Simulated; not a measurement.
# C6H9F: results and run times by method

C6H9F (SMILES CC#CC(C)(C)F) has 16 atoms, and is taken here as neutral and with spin multiplicity 1. A run at the r²SCAN-D4/def2-SVP level (143 basis functions) finished in 1.8 s, on 4 threads of an Arm Neoverse V1. Every run below took under ten seconds.

Neighbour distances: C–F 1.40 Å, C–C 1.20 to 1.53 Å, C–H 1.09 Å. Single points, run with an electronic-structure code. Each one ran with 4 threads of an Arm Neoverse V1.

| Method | Basis | Energy (hartree) | Wall time | Notes |
| --- | --- | --- | --- | --- |
| r²SCAN-D4 | def2-SVP (143 functions) | −333.40070 | 1.8 s | no search from other starts |
| HF | STO-3G (44 functions) | −327.64545 | 0.18 s |  |

No cost ratio is given, since the runs differ in settings.

The r²SCAN-D4/def2-SVP run was launched with `dft run input.yaml --threads 4 --pin off --max-ram 7830MiB --events-out events.jsonl --progress --plain --runs-dir runs`.

Times are wall-clock times, each measured once on a shared host, where other jobs can slow it. The times of the program are those of a development build of December 2026. Unless noted, its times include a search for a lower state from other starts. Results belong to these settings; their convergence is not shown here.
